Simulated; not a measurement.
# What PBE and CCSD(T) cost for CH6OSSn

CH6OSSn (SMILES O[CH2][SnH2][SH]) has 10 atoms, and is taken here as neutral and with spin multiplicity 1. A run at the CCSD(T)/def2-TZVPP level (238 basis functions) finished in 2.9 min, on 4 threads of an Arm Neoverse V2.

Neighbour distances include: Sn–S 2.43 Å, Sn–C 2.17 Å, C–O 1.40 Å, Sn–H 1.71 Å. Single points, run with an electronic-structure code. Settings: core potential. Hardware for each run: 4 threads of an Arm Neoverse V2.

| Method | Basis | Energy (hartree) | Correlation energy (hartree) | HOMO–LUMO gap (eV) | Dipole (D) | Wall time | Notes |
| --- | --- | --- | --- | --- | --- | --- | --- |
| PBE-D4 | def2-TZVPP (238 functions) | −729.18375 | – | 4.52 | 1.44 | 2.5 s | also forces |
| r²SCAN-D4 | def2-TZVPP (238 functions) | −729.48209 | – | 5.11 | 1.56 | 5.5 s | also forces |
| B3LYP-D4 | def2-TZVPP (238 functions) | −729.59857 | – | 6.13 | 1.61 | 5.5 s | also forces |
| PBE0-D4 | def2-TZVPP (238 functions) | −729.23254 | – | 6.59 | – | 3.2 s |  |
| ωB97X-V | def2-TZVPP (238 functions) | −729.37412 | – | 10.71 | – | 8.5 s |  |
| B2PLYP | def2-TZVPP (238 functions) | −729.06110 | – | – | – | 6.0 s | 11 frozen orbitals |
| MP2 | def2-QZVPP (446 functions) | −728.36880 | −1.19196 | – | – | 18 s | 11 frozen orbitals |
| CCSD(T) | def2-TZVPP (238 functions) | −728.15907 | −1.00097 | – | – | 2.9 min | 11 frozen orbitals |

With matching settings and hardware, r²SCAN-D4/def2-TZVPP took about 2.2 times as long as PBE-D4/def2-TZVPP, and B3LYP-D4/def2-TZVPP about 2.2 times. No ratio to PBE-D4/def2-TZVPP is drawn for the other higher levels, since the runs differ in settings.

The CCSD(T)/def2-TZVPP run was launched with `dft run in.yaml --threads 4 --pin off --events-out ev --progress --plain --max-ram 10444MiB`.

Times are wall-clock times, each measured once on a shared host, where other jobs can slow it. The times of the program are those of a development build of December 2026. Unless noted, its times include a search for a lower state from other starts. The results hold for the settings shown, and need not be converged.
